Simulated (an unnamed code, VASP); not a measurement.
The cost of calculations on SrCl2

The system is a crystal of composition SrCl2. A run at the G₀W₀@PBE level (3 atoms, 4×4×4 k mesh) needed 57 s in the unnamed code, on one NVIDIA H100 GPU and 2 threads of an AMD EPYC 7R13 (Zen 3).

Cell: 3 atoms, space group Fm-3m, edges of 4.946 Å, angles of 60°, 28.53 Å³ per atom. Single points, run with the unnamed code. Settings: a 4×4×4 k mesh; no spin polarisation.

Method       Basis                               Gap (eV)  Pressure (GPa)  Correlation energy (eV/atom)  Wall time  Hardware                                            Notes
PBE          PAW, 420 eV                         5.31      0.7             –                             0.48 s     4 threads, Arm Neoverse V2                          also forces and stress
r²SCAN       PAW, 500 eV                         5.94      0.0             –                             0.95 s     4 threads, Arm Neoverse V2                          also forces and stress
HF           PAW, 420 eV                         13.46     3.7             –                             31 s       2 threads, Arm Neoverse V2                          also forces, stress and bands on a path
HSE06        PAW, 420 eV                         6.59      0.2             –                             7.3 s      4 threads, Arm Neoverse V2                          also forces and stress
PBE0         PAW, 420 eV                         7.32      0.1             –                             27 s       2 threads, Arm Neoverse V2                          also forces, stress and bands on a path
RPA@PBE      norm-conserving potentials, 925 eV  –         –               −12.357                       3.7 min    1 × NVIDIA H100 + 2 threads, AMD EPYC 7R13 (Zen 3)  response to 217 eV, extrapolated; also fields on a grid
G₀W₀@LDA     PAW, 420 eV                         7.31      –               –                             64 s       2 threads, Arm Neoverse V2                          321 empty bands; screening to 140 eV; contour deformation
G₀W₀@PBE     PAW, 420 eV                         7.60      –               –                             57 s       1 × NVIDIA H100 + 2 threads, AMD EPYC 7R13 (Zen 3)  1164 empty bands; screening to 300 eV; contour deformation
G₀W₀@r²SCAN  PAW, 500 eV                         7.88      –               –                             14 s       1 × NVIDIA H100 + 2 threads, AMD EPYC 7R13 (Zen 3)  634 empty bands; screening to 220 eV; contour deformation

With matching settings and hardware, PBE0 took about 0.89 times as long as HF. A ratio under one can come from fewer iterations or a quieter host. No ratio to HF is drawn for the other higher levels, since the runs differ in hardware or settings. From PBE to HSE06 the gap goes from 5.31 to 6.59 eV. The 7.31 eV of G₀W₀@LDA is a quasiparticle gap; its starting point has 4.85 eV.

Another cell: 3 atoms, space group Fm-3m, edges of 4.933 Å, angles of 60°, 28.30 Å³ per atom. Single points, computed with VASP 6.6.1. Settings: no spin polarisation.

Method     Basis                          k mesh  Gap (eV)  Pressure (GPa)  Hardware                                                  Notes
PBEsol     PAW (Cl, Sr_sv), 520 eV        7×7×7   5.17      −0.9            1 MPI rank, Intel Xeon Platinum 8488C (Sapphire Rapids)
r²SCAN     PAW (Cl, Sr_sv), 520 eV        7×7×7   6.00      0.3             1 MPI rank, Intel Xeon Platinum 8488C (Sapphire Rapids)
PBE0       PAW (Cl, Sr_sv), 520 eV        4×4×4   7.35      0.4             1 MPI rank, AMD EPYC 7R43 (Zen 3)                         also fields on a grid
G₀W₀@PBE   PAW (Cl_GW, Sr_sv_GW), 500 eV  4×4×4   7.55      –               4 MPI ranks, Intel Xeon Platinum 8488C (Sapphire Rapids)  366 bands; screening to 150 eV; PRECFOCK = Fast
evGW₀@PBE  PAW (Cl_GW, Sr_sv_GW), 500 eV  4×4×4   7.98      –               4 MPI ranks, Intel Xeon Platinum 8488C (Sapphire Rapids)  366 bands; screening to 150 eV; 4 iterations; PRECFOCK = Fast

The gap is 0.83 eV wider with r²SCAN than with PBEsol. The 7.55 eV of G₀W₀@PBE is a quasiparticle gap; its starting point has 5.34 eV.

Starting cell: 3 atoms, space group Fm-3m, edges of 4.946 Å, angles of 60°, 28.53 Å³ per atom. Relaxation of cell and atoms, run with the unnamed code. Further output: fields on a grid. Settings: plane waves to 420 eV with PAW; a 4×4×4 k mesh; no spin polarisation. HSE06 took 24 s on 2 threads of an Arm Neoverse V2. Result: relaxed volume 28.67 Å³/atom, gap 6.57 eV.

Starting cell: 3 atoms, space group Fm-3m, edges of 4.933 Å, angles of 60°, 28.30 Å³ per atom. Relaxations of cell and atoms, computed with VASP 6.6.1. Settings: plane waves to 470 eV with PAW (Cl, Sr_sv); an 8×8×8 k mesh; no spin polarisation. Each one ran with 4 MPI ranks on an AMD EPYC 9R45 (Zen 5).

Method  Relaxed volume (Å³/atom)  Gap (eV)
PBEsol  27.55                     5.23
r²SCAN  28.51                     5.94

The cell relaxes to 28.51 Å³ per atom with r²SCAN, against 27.55 with PBEsol.

The r²SCAN (VASP, relaxation) run was launched with:
    mpirun -np 4 vasp_std > vasp.out

Times are wall-clock times, each measured once on a shared host, where other jobs can slow it. Other jobs may have used the GPU too. The unnamed code was a development build of December 2026, and later builds may differ in speed. Gaps are read on the k mesh, which can miss the band edges. Results belong to these settings; their convergence is not shown here.
